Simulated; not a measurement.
# GeSiH3Br at 2 levels of theory: results, times and hardware

GeSiH3Br (SMILES [GeH][SiH2]Br) has 6 atoms, and is taken here as neutral and with spin multiplicity 3, which need not be its ground state. A run at the r²SCAN-D4/def2-SVP level (97 basis functions) took 2.8 s, on 2 threads of an Intel Xeon Platinum 8259CL (Cascade Lake). Every run below took under ten seconds.

Neighbour distances: Si–Br 2.25 Å, Ge–Si 2.34 Å, Ge–H 1.58 Å, Si–H 1.46 to 1.47 Å. Single points, computed with an electronic-structure code. Settings: unrestricted. Each one ran with 2 threads of an Intel Xeon Platinum 8259CL (Cascade Lake).

| Method | Basis | Energy (hartree) | Wall time | Notes |
| --- | --- | --- | --- | --- |
| r²SCAN-D4 | def2-SVP (97 functions) | −4941.72242 | 2.8 s | no search from other starts |
| HF | STO-3G (48 functions) | −4883.74609 | 0.59 s |  |

No ratio is drawn from the two times, since the runs differ in settings.

The r²SCAN-D4/def2-SVP run was launched with `dft run input.yaml --threads 2 --pin off --max-ram 4350MiB --events-out events.jsonl --progress --plain --runs-dir runs`.

Each time is the wall time of a single run on a shared host, where other jobs can slow it. The program was a development build of December 2026, and later builds may differ in speed. Unless noted, its times include a search for a lower state from other starts. The results hold for the settings shown, and need not be converged.
